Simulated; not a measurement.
# Li2CaO2 at 2 levels of theory: results, times and hardware

The system is a crystal of composition Li2CaO2. A run at the HSE06 level (5 atoms, 6×6×4 k mesh) took 5.6 min, on 1 thread of an Arm Neoverse V2.

Cell: 5 atoms, space group P-3m1, edges of 3.360, 3.360 and 5.472 Å, angles of 90°, 90° and 120°, 10.70 Å³ per atom. Single points, run with an electronic-structure code. Settings: plane waves to 420 eV with PAW; no spin polarisation. Each one ran with 1 thread of an Arm Neoverse V2.

| Method | k mesh | Gap (eV) | Pressure (GPa) | Largest force (eV/Å) | Wall time | Notes |
| --- | --- | --- | --- | --- | --- | --- |
| PBE | 12×12×4 | 4.67 | – | – | 3.3 s | started from an earlier run; also analysis of states |
| HSE06 | 6×6×4 | 6.35 | −2.6 | 0.039 | 5.6 min | also forces, stress, bands on a path, DOS and populations |

No ratio is drawn from the two times, since the runs differ in settings.

The HSE06 run was launched with `dft run input.yaml --threads 1 --pin off --max-ram 2048MiB --backend cpu --events-out ev --progress --plain --runs-dir out`.

Each time is the wall time of a single run on a host shared with other jobs, which makes it rough. The times of the program are those of a development build of December 2026. Gaps are read on the k mesh, which can miss the band edges. The results hold for the settings shown, and need not be converged.
